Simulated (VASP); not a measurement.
# C (Fd-3m) in VASP: further runs

One crystal, C, is run at these levels: LDA; tasks: elastic constants.

All numbers are computed with VASP 6.6.1; they aren't measurements. Logs are shortened: lines on timing, memory, paths and dates and some standing lists are left out, and cuts for length are marked.

**1. Starting point**

It takes space group Fd-3m (No. 227, cubic). Conventional cell: a = 3.529 Å, b = 3.529 Å, c = 3.529 Å, α = 90.00°, β = 90.00°, γ = 90.00°. Around C (site symmetry -43m) lie 4 C at 1.53 Å.

This isn't the form of C at room conditions, which is graphite.

**2. Elastic constants, LDA**

The input, INCAR:

```
SYSTEM = C
ALGO = Normal
EDIFF = 1E-8
ENCUT = 600
IBRION = 6
ISIF = 3
ISMEAR = 0
LASPH = .TRUE.
LCHARG = .FALSE.
LREAL = .FALSE.
LWAVE = .FALSE.
NBANDS = 11
NELM = 60
NFREE = 2
NSW = 1
POTIM = 0.015
PREC = Accurate
SIGMA = 0.01
```

The input, KPOINTS:

```
k-points
0
G
  10 10 10
  0 0 0
```

The input, POSCAR:

```
C
1.0
    0.0000000000      1.7646522272      1.7646522272
    1.7646522272      0.0000000000      1.7646522272
    1.7646522272      1.7646522272      0.0000000000
C
2
Direct
    0.5000000000      0.5000000000      0.5000000000
    0.7500000000      0.7500000000      0.7500000000
```

Potentials or basis: VASP PAW LDA potentials, release 64 (C).

Launch:

```console
$ cat potpaw_LDA.64/C/POTCAR > POTCAR
$ mpirun -np 1 vasp_std > vasp.out
```

OUTCAR:

```text
SYSTEM = C
   EDIFF = 1E-8
   ENCUT = 600
   IBRION = 6
   ISIF = 3
   ISMEAR = 0
   LASPH = .TRUE.
   LREAL = .FALSE.
   NELM = 60
   NFREE = 2
   NSW = 1
   POTIM = 0.015
   PREC = Accurate

 ion  position               nearest neighbor table
   1  0.500  0.500  0.500-   2 1.53   2 1.53   2 1.53   2 1.53
   2  0.750  0.750  0.750-   1 1.53   1 1.53   1 1.53   1 1.53

  LATTYP: Found a face centered cubic cell.
 ALAT       =     3.5293044544

  Lattice vectors:

 A1 = (   0.0000000000,   1.7646522272,   1.7646522272)
 A2 = (   1.7646522272,   0.0000000000,   1.7646522272)
 A3 = (   1.7646522272,   1.7646522272,   0.0000000000)

Analysis of symmetry for initial positions (statically):
[... 5 lines left out ...]
 face centered cubic supercell.

 Subroutine GETGRP returns: Found 48 space group operations
 (whereof 24 operations were pure point group operations)
 out of a pool of 48 trial point group operations.

The static configuration has the point symmetry T_d .
 The point group associated with its full space group is O_h .

Analysis of symmetry for dynamics (positions and initial velocities):
[... 5 lines left out ...]
 face centered cubic supercell.

 Subroutine GETGRP returns: Found 48 space group operations
 (whereof 24 operations were pure point group operations)
 out of a pool of 48 trial point group operations.

The dynamic configuration has the point symmetry T_d .
 The point group associated with its full space group is O_h .

 Subroutine INISYM returns: Found 48 space group operations
 (whereof 24 operations are pure point group operations),
 and found     1 'primitive' translations

----------------------------------------------------------------------------------------

                                     Primitive cell

  volume of cell :      10.9902

  direct lattice vectors                    reciprocal lattice vectors
     0.000000000  1.764652227  1.764652227    -0.283341948  0.283341948  0.283341948
     1.764652227  0.000000000  1.764652227     0.283341948 -0.283341948  0.283341948
     1.764652227  1.764652227  0.000000000     0.283341948  0.283341948 -0.283341948

  length of vectors
     2.495595113  2.495595113  2.495595113     0.490762650  0.490762650  0.490762650

  position of ions in fractional coordinates (direct lattice)
     0.500000000  0.500000000  0.500000000
     0.750000000  0.750000000  0.750000000

  ion indices of the primitive-cell ions
   primitive index   ion index
                 1           1
                 2           2

----------------------------------------------------------------------------------------

 KPOINTS: k-points

Automatic generation of k-mesh.
 Grid dimensions read from file:
 generate k-points for:   10   10   10

 Generating k-lattice:

  Cartesian coordinates                     Fractional coordinates (reciprocal lattice)
    -0.028334195  0.028334195  0.028334195     0.100000000  0.000000000  0.000000000
     0.028334195 -0.028334195  0.028334195     0.000000000  0.100000000  0.000000000
     0.028334195  0.028334195 -0.028334195     0.000000000  0.000000000  0.100000000

  Length of vectors
     0.049076265  0.049076265  0.049076265

  Shift w.r.t. Gamma in fractional coordinates (k-lattice)
[... 97 lines left out ...]
  ext. energy  EPLUGINS =         0.00000000
  ---------------------------------------------------
  free energy    TOTEN  =       -20.25168084 eV

  energy without entropy =      -20.25168084  energy(sigma->0) =      -20.25168084

------------------------ aborting loop because EDIFF is reached ----------------------------------------

  FORCE on cell =-STRESS in cart. coord.  units (eV):
  Direction    XX          YY          ZZ          XY          YZ          ZX
  --------------------------------------------------------------------------------------
  -------------------------------------------------------------------------------------
  Total        0.1243733      0.1243733      0.1243733     -0.0000000      0.0000000     -0.0000000
  in kB       18.1313625     18.1313625     18.1313625     -0.0000000      0.0000000     -0.0000000
  external PRESSURE =      18.1313625 kB  Pullay stress =       0.0000000 kB
[... 89 lines left out ...]
  FREE ENERGIE OF THE ION-ELECTRON SYSTEM (eV)
  ---------------------------------------------------
  free  energy   TOTEN  =       -20.2411423115 eV

  energy  without entropy=      -20.2411423115  energy(sigma->0) =      -20.24114231

[... ionic steps 4 to 12 ...]

--------------------------------------- Ionic step       13  -------------------------------------------

 number of electron       7.9999998 magnetization

------------------------ aborting loop because EDIFF is reached ----------------------------------------
[... 67 lines left out ...]
--------------------------------------- Ionic step       15  -------------------------------------------

 number of electron       7.9999999 magnetization

 Free energy of the ion-electron system (eV)
  ---------------------------------------------------
  ext. energy  EPLUGINS =         0.00000000
  ---------------------------------------------------
  free energy    TOTEN  =       -20.24729135 eV

  energy without entropy =      -20.24729135  energy(sigma->0) =      -20.24729135

 E-fermi :  10.5729     XC(G=0): -13.6533

 val. band max:       10.4264408113   @ k =   0.0000   0.0000   0.0000
 cond. band min:      14.3947999194   @ k =   0.4000   0.4000   0.0000
 fundamental gap:      3.9683591081
 Fermi energy:        10.5729125979

 k-point     1 :       0.0000    0.0000    0.0000
  band No.  band energies     occupation
      1     -11.5540      2.00000
      2       9.9546      2.00000
      3      10.1938      2.00000
      4      10.4264      2.00000
      5      15.6160      0.00000
      6      15.8184      0.00000
      7      16.0320      0.00000
      8      24.4753      0.00000
      9      29.6135      0.00000
     10      37.1785      0.00000
     11      37.1797      0.00000
[... 309 lines left out ...]
 k-point    24 :       0.4000    0.3000    0.0000
  band No.  band energies     occupation
      1      -6.8642      2.00000
      2       2.2151      2.00000
      3       3.9635      2.00000
      4       4.6847      2.00000
      5      15.0496      0.00000
      6      18.2200      0.00000
      7      24.4691      0.00000
      8      24.6413      0.00000
      9      32.3397      0.00000
     10      33.2652      0.00000
     11      41.4954      0.00000

 [... further k-points ...]
[... 5 lines left out ...]
  --------------------------------------------------------------------------------------
  -------------------------------------------------------------------------------------
  Total        0.1271335      0.1317928      0.1317928      0.0000000     -0.0668518      0.0000000
  in kB       18.5337420     19.2129924     19.2129924      0.0000000     -9.7457764      0.0000000
  external PRESSURE =      18.9865756 kB  Pullay stress =       0.0000000 kB
[... 17 lines left out ...]
  FREE ENERGIE OF THE ION-ELECTRON SYSTEM (eV)
  ---------------------------------------------------
  free  energy   TOTEN  =       -20.2472913531 eV

  energy  without entropy=      -20.2472913531  energy(sigma->0) =      -20.24729135

 INTERNAL STRAIN TENSORS FROM STRAINED CELLS
 ============================================

 INTERNAL STRAIN TENSOR FOR ION    1 for displacements in x,y,z  (eV/Angst):
          X           Y           Z          XY          YZ          ZX
  --------------------------------------------------------------------------------
  x     0.00000     0.00000    -0.00000     0.00000     4.45809     0.00000
  y     0.00000    -0.00000    -0.00000     0.00000    -0.00000     4.45820
  z     0.00000     0.00000     0.00000     4.45796    -0.00000    -0.00000

 INTERNAL STRAIN TENSORS FROM DISPLACED ATOMS
 ============================================

 INTERNAL STRAIN TENSOR FOR ION    1 for displacements in x,y,z  (eV/Angst):
          X           Y           Z          XY          YZ          ZX
  --------------------------------------------------------------------------------
  x     0.00000     0.00000     0.00000     0.00000     4.45817     0.00000
  y     0.00000     0.00000     0.00000     0.00000     0.00000     4.45817
  z     0.00000     0.00000     0.00000     4.45817     0.00000     0.00000

 INTERNAL STRAIN TENSOR FOR ION    2 for displacements in x,y,z  (eV/Angst):
          X           Y           Z          XY          YZ          ZX
  --------------------------------------------------------------------------------
  x     0.00000     0.00000     0.00000     0.00000    -4.45817     0.00000
  y     0.00000     0.00000     0.00000     0.00000     0.00000    -4.45817
  z     0.00000     0.00000     0.00000    -4.45817     0.00000     0.00000

 Eigenvectors and eigenvalues of the dynamical matrix
 ----------------------------------------------------

   1 f  =   39.844201 THz   250.348497 2PiTHz 1329.059480 cm-1   164.782300 meV
             X         Y         Z           dx          dy          dz
      1.764652  1.764652  1.764652     0.000000   -0.707107    0.000000
      2.646978  2.646978  2.646978     0.000000    0.707107    0.000000
[... 21 lines left out ...]
   6 f  =    0.000000 THz     0.000000 2PiTHz    0.000000 cm-1     0.000000 meV
             X         Y         Z           dx          dy          dz
      1.764652  1.764652  1.764652     0.000000    0.000000    0.707107
      2.646978  2.646978  2.646978     0.000000    0.000000    0.707107

--------------------------------------------------------------------------------------------------------

 ELASTIC MODULI CONTR FROM IONIC RELAXATION (kBar)
 Direction    XX          YY          ZZ          XY          YZ          ZX
 --------------------------------------------------------------------------------
 XX           0.0000      0.0000      0.0000      0.0000      0.0000      0.0000
 YY           0.0000      0.0000      0.0000      0.0000      0.0000      0.0000
 ZZ           0.0000      0.0000      0.0000      0.0000      0.0000      0.0000
 XY           0.0000      0.0000      0.0000    -74.2744      0.0000      0.0000
 YZ           0.0000      0.0000      0.0000      0.0000    -74.2744      0.0000
 ZX           0.0000      0.0000      0.0000      0.0000      0.0000    -74.2744
 --------------------------------------------------------------------------------

 TOTAL ELASTIC MODULI (kBar)
 Direction    XX          YY          ZZ          XY          YZ          ZX
 --------------------------------------------------------------------------------
 XX       11071.5738   1511.8882   1511.8882      0.0000      0.0000      0.0000
 YY        1511.8882  11071.5738   1511.8882      0.0000      0.0000      0.0000
 ZZ        1511.8882   1511.8882  11071.5738      0.0000      0.0000     -0.0000
 XY           0.0000      0.0000      0.0000   5969.8380      0.0000      0.0000
 YZ           0.0000      0.0000      0.0000      0.0000   5969.8380     -0.0000
 ZX           0.0000      0.0000     -0.0000      0.0000     -0.0000   5969.8380
 --------------------------------------------------------------------------------
```

Run time: 2.8 min. Hardware: 1 thread of Intel Xeon Platinum 8259CL at 2.50GHz (Skylake/Cascade Lake), shared host; peak memory 0.17 GiB.

Results:

| Quantity | Value |
| --- | --- |
| Elastic constants C11, C12, C44 | 1109, 153, 597 GPa |
| Voigt bulk modulus | 472 GPa |
| Highest phonon frequency at Γ | 1329 cm⁻¹ |

Phonon frequencies in cm⁻¹ (negative: imaginary):
```csv
q point,frequencies
"(0.000, 0.000, 0.000)",0 0 0 1329 1329 1329
```

Elastic tensor in Voigt notation (GPa, in the Cartesian axes of the cell as first typed):
```
1109  153  153    0    0    0
 153 1109  153    0    0    0
 153  153 1109    0    0    0
   0    0    0  597    0    0
   0    0    0    0  597    0
   0    0    0    0    0  597
```

Clamped-ion elastic tensor (GPa):
```
1109  153  153    0    0    0
 153 1109  153    0    0    0
 153  153 1109    0    0    0
   0    0    0  604    0    0
   0    0    0    0  604    0
   0    0    0    0    0  604
```

On the elastic constants: the cell is under a pressure of 1.8 GPa, the mean of the first three numbers on the first "in kB" line of OUTCAR. With IBRION = 6, VASP's tables follow a convention in which the nine constants of the upper-left block (C11, C12, …, C33) lack the cell's pressure, while stability, moduli and sound speeds follow from the slopes of stress against strain, which include it. So 1.8 GPa was added to those nine, and the others, such as C44, are unchanged. That makes C11 1109 GPa in place of 1107, and the Voigt bulk modulus 472 GPa in place of 470. The table in the OUTCAR excerpt is as VASP printed it.

Caveat: the cell is under stress, which shifts elastic constants.

**3. Elastic constants, LDA**

This run uses another cell than the first one, of 5.48 Å³/atom, 0.998 times its volume.

Edit INCAR of step 2 so:

```diff
@@ -4,2 +4,3 @@
 ENCUT = 600
+GGA = CA
 IBRION = 6
@@ -11,3 +12,2 @@
 LWAVE = .FALSE.
-NBANDS = 11
 NELM = 60
```

KPOINTS is that of step 2.

The input, POSCAR:

```
C
1.0
    0.0000000000      1.7634384256      1.7634384256
    1.7634384256      0.0000000000      1.7634384256
    1.7634384256      1.7634384256      0.0000000000
C
2
Direct
    0.5000000000      0.5000000000      0.5000000000
    0.7500000000      0.7500000000      0.7500000000
```

Potentials or basis: VASP PAW LDA potentials, release 64 (C).

Launch:

```console
$ cat potpaw_LDA.64/C/POTCAR > POTCAR
$ mpirun -np 1 vasp_std > vasp.out
```

It took 1.8 min on 1 thread of Intel Xeon Platinum 8259CL at 2.50GHz (Skylake/Cascade Lake), shared host; peak memory 0.15 GiB.

It converged, with:

```yaml
Elastic_constants_C11_C12_C44: 1114, 156, 600 GPa
Voigt_bulk_modulus: 475 GPa
Highest_phonon_frequency_at_Γ: 1332 cm⁻¹
```

Phonon frequencies in cm⁻¹ (negative: imaginary):
```csv
q point,frequencies
"(0.000, 0.000, 0.000)",0 0 0 1332 1332 1332
```

Elastic tensor in Voigt notation (GPa, in the Cartesian axes of the cell as first typed):
```
1114  156  156    0    0    0
 156 1114  156    0    0    0
 156  156 1114    0    0    0
   0    0    0  600    0    0
   0    0    0    0  600    0
   0    0    0    0    0  600
```

Clamped-ion elastic tensor (GPa):
```
1114  156  156    0    0    0
 156 1114  156    0    0    0
 156  156 1114    0    0    0
   0    0    0  608    0    0
   0    0    0    0  608    0
   0    0    0    0    0  608
```

On the elastic constants: here the cell is under a pressure of 2.8 GPa, so 2.8 GPa was added to the nine constants of the upper-left block (C11, C12, …, C33). That makes C11 1114 GPa in place of 1111, and the Voigt bulk modulus 475 GPa in place of 472.

Caveat: the cell is under stress, which shifts elastic constants.
